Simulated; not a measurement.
# What PBE and CCSD(T) cost for CH3BSi

CH3BSi (SMILES B1=C[SiH2]1) has 6 atoms, and is taken here as neutral and with spin multiplicity 1. A run at the CCSD(T)/def2-TZVPP level (146 basis functions) finished in 9.0 s, on 2 threads of an Arm Neoverse V2.

Neighbour distances include: Si–C 2.00 Å, B–Si 1.83 Å, B–C 1.35 Å, Si–H 1.49 Å. Single points, computed with an electronic-structure code. Settings: def2-TZVPP (146 functions). Each run used 2 threads of an Arm Neoverse V2.
- PBE-D4: 1.1 s; energy −353.90639 hartree
- r²SCAN-D4: 2.5 s; energy −354.07836 hartree
- B3LYP-D4: 1.6 s; energy −354.18060 hartree
- PBE0-D4: 1.4 s; energy −353.93987 hartree, HOMO–LUMO gap 4.56 eV
- ωB97M-V: 4.9 s; energy −354.09301 hartree
- CCSD(T) (7 frozen orbitals): 9.0 s; energy −353.54342 hartree, correlation energy −0.42511 hartree

On like hardware and at like settings, r²SCAN-D4 took about 2.2 times as long as PBE-D4, ωB97M-V about 4.5 times and CCSD(T) about 8.2 times.

The CCSD(T) run was launched with `dft run in.yaml --threads 2 --pin off --events-out ev --progress --plain --max-ram 4352MiB`.

Each time is the wall time of a single run on a shared host, where other jobs can slow it. The times of the program are those of a development build of December 2026. Unless noted, its times include a search for a lower state from other starts. The results hold for the settings shown, and need not be converged.
